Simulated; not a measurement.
# The cost of calculations on C5H9Cl2F

C5H9Cl2F (SMILES CCC(C)(F)C(Cl)Cl) has 17 atoms, and is taken here as neutral and with spin multiplicity 1. A run at the CCSD(T)/def2-SVP level (165 basis functions) needed 69 s, on 4 threads of an Arm Neoverse V1.

Neighbour distances: C–Cl 1.79 to 1.80 Å, C–F 1.41 Å, C–C 1.52 to 1.55 Å, C–H 1.10 to 1.11 Å. Single points, computed with an electronic-structure code. Each run used 4 threads of an Arm Neoverse V1.

| Method | Basis | Energy (hartree) | Correlation energy (hartree) | Wall time | Notes |
| --- | --- | --- | --- | --- | --- |
| MP2 | def2-TZVPP (396 functions) | −1214.65315 | −1.50023 | 16 s | 16 frozen orbitals |
| CCSD(T) | def2-SVP (165 functions) | −1213.78721 | −1.28725 | 69 s | 16 frozen orbitals |

No cost ratio is given, since the runs differ in settings.

Another geometry was used too. Neighbour distances: C–Cl 1.77 to 1.78 Å, C–F 1.39 Å, C–C 1.52 to 1.54 Å, C–H 1.09 Å. Single point, run with an electronic-structure code. Settings: def2-SVP (165 functions); no search from other starts. r²SCAN-D4 took 3.3 s on 4 threads of an Arm Neoverse V1. Result: energy −1215.47352 hartree.

The CCSD(T)/def2-SVP run was launched with `dft run input.yaml --threads 4 --pin off --max-ram 7830MiB --events-out events.jsonl --progress --plain --runs-dir runs`.

Each time is the wall time of a single run on a host shared with other jobs, which makes it rough. The program was a development build of December 2026, and later builds may differ in speed. Unless noted, its times include a search for a lower state from other starts. The results hold for the settings shown, and need not be converged.
